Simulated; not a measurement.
# The cost of calculations on Pt23

The system is a slab of composition Pt23. A run at the r²SCAN level (23 atoms, 4×14×1 k mesh) needed 12 min, on 4 threads of an Arm Neoverse V1.

Cell: 23 atoms, edges of 10.735, 2.772 and 26.227 Å, angles of 90°, 90° and 82.6°. Single points, run with an electronic-structure code. Settings: a 4×14×1 k mesh; no spin polarisation. Each run used 4 threads of an Arm Neoverse V1.
- LDA (plane waves to 420 eV with PAW): 4.0 min; no gap
- r²SCAN (plane waves to 500 eV with PAW; also fields on a grid): 12 min; no gap

No ratio is drawn from the two times, since the runs differ in settings.

The r²SCAN run was launched with `dft run input.yaml --threads 4 --pin off --max-ram 11264MiB --backend cpu --events-out ev --progress --plain --runs-dir out`.

Times are wall-clock times, each measured once on a host shared with other jobs, which makes it rough. The program was a development build of December 2026, and later builds may differ in speed. Results belong to these settings; their convergence is not shown here.
